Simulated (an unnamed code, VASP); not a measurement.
# NaGeBr3: PBEsol and r²SCAN

The system is a crystal of composition NaGeBr3. A relaxation of cell and atoms at the r²SCAN+rVV10 level (10 atoms, 4×4×4 k mesh) needed 2.3 min in the unnamed code, on 4 threads of an Arm Neoverse V1.

Starting cell: 10 atoms, space group R-3, edges of 7.790 Å, angles of 55.2°, 29.71 Å³ per atom. Relaxation of cell and atoms, run with the unnamed code. Further output: fields on a grid. Settings: plane waves to 500 eV with PAW; a 4×4×4 k mesh; no spin polarisation. r²SCAN+rVV10 took 2.3 min on 4 threads of an Arm Neoverse V1. Result: relaxed volume 30.32 Å³/atom, gap 3.44 eV.

Starting cell: 10 atoms, space group R-3, edges of 7.924 Å, angles of 53°, 29.44 Å³ per atom. Relaxation of cell and atoms, run with VASP 6.6.1. Settings: plane waves to 500 eV with PAW (Br, Ge_d, Na_pv); a 4×4×4 k mesh; no spin polarisation; PBEsol. Result: relaxed volume 29.58 Å³/atom, gap 2.86 eV.

The r²SCAN+rVV10 run was launched with `dft run input.yaml --threads 4 --pin off --max-ram 4608MiB --backend cpu --events-out ev --progress --plain --runs-dir out`.

Times are wall-clock times, each measured once on a shared host, where other jobs can slow it. The unnamed code was a development build of December 2026, and later builds may differ in speed. Gaps are read on the k mesh, which can miss the band edges. Results belong to these settings; their convergence is not shown here.
